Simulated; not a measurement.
# What PBE0 and CCSD(T) cost for CHClFLi

CHClFLi has 5 atoms, and is taken here as neutral and with spin multiplicity 1. A run at the CCSD(T)/def2-TZVPP level (137 basis functions) needed 39 s, on 1 thread of an Intel Xeon at 2.5 GHz (Skylake/Cascade Lake).

Neighbour distances include: C–Cl 1.81 Å, C–F 1.55 Å, Li–F 1.77 Å, Li–C 1.92 Å. Single points, computed with an electronic-structure code. Each one ran with 1 thread of an Intel Xeon at 2.5 GHz (Skylake/Cascade Lake).

| Method | Basis | Energy (hartree) | Correlation energy (hartree) | HOMO–LUMO gap (eV) | Dipole (D) | Wall time | Notes |
| --- | --- | --- | --- | --- | --- | --- | --- |
| PBE0 | def2-TZVPD (149 functions) | −606.00836 | – | 4.93 | 5.42 | 8.4 s | also forces |
| CCSD(T) | def2-TZVPP (137 functions) | −605.58009 | −0.70446 | – | – | 39 s | 7 frozen orbitals |

No ratio is drawn from the two times, since the runs differ in settings.

The CCSD(T)/def2-TZVPP run was launched with `dft run input.yaml --threads 1 --pin off --max-ram 2610MiB --events-out events.jsonl --progress --plain --runs-dir runs`.

Each time is the wall time of a single run on a host shared with other jobs, which makes it rough. The times of the program are those of a development build of December 2026. Unless noted, its times include a search for a lower state from other starts. The results hold for the settings shown, and need not be converged.
